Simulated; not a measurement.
# How long does CCSD(T) take for C5H6GeOS?

C5H6GeOS (SMILES O=Cc1csc[c]1[GeH3]) has 14 atoms, and is taken here as neutral and with spin multiplicity 1. A run at the CCSD(T)/def2-SVP level (164 basis functions) took 1.8 min, on 2 threads of an Arm Neoverse V2. Every run below took under five minutes.

Neighbour distances include: Ge–C 1.96 Å, C–S 1.72 to 1.74 Å, C–O 1.21 Å, C–C 1.37 to 1.47 Å. Single points, computed with an electronic-structure code. Hardware for each run: 2 threads of an Arm Neoverse V2.
- MP2 (def2-TZVPP, 360 functions; 20 frozen orbitals): 26 s; energy −2742.12868 hartree, correlation energy −1.45087 hartree
- CCSD(T) (def2-SVP, 164 functions; 20 frozen orbitals): 1.8 min; energy −2741.25822 hartree, correlation energy −1.28758 hartree

No cost ratio is given, since the runs differ in settings.

Another geometry was used too. Neighbour distances include: Ge–C 1.95 Å, C–S 1.70 to 1.73 Å, C–O 1.21 Å, C–C 1.35 to 1.44 Å. Single point, run with an electronic-structure code. Settings: def2-SVP (164 functions); no search from other starts. r²SCAN-D4 took 3.9 s on 2 threads of an Arm Neoverse V2. Result: energy −2743.77414 hartree, HOMO–LUMO gap 3.73 eV.

The CCSD(T)/def2-SVP run was launched with `dft run input.yaml --threads 2 --pin off --max-ram 5220MiB --events-out events.jsonl --progress --plain --runs-dir runs`.

Each time is the wall time of a single run on a shared host, where other jobs can slow it. The program was a development build of December 2026, and later builds may differ in speed. Unless noted, its times include a search for a lower state from other starts. The results hold for the settings shown, and need not be converged.
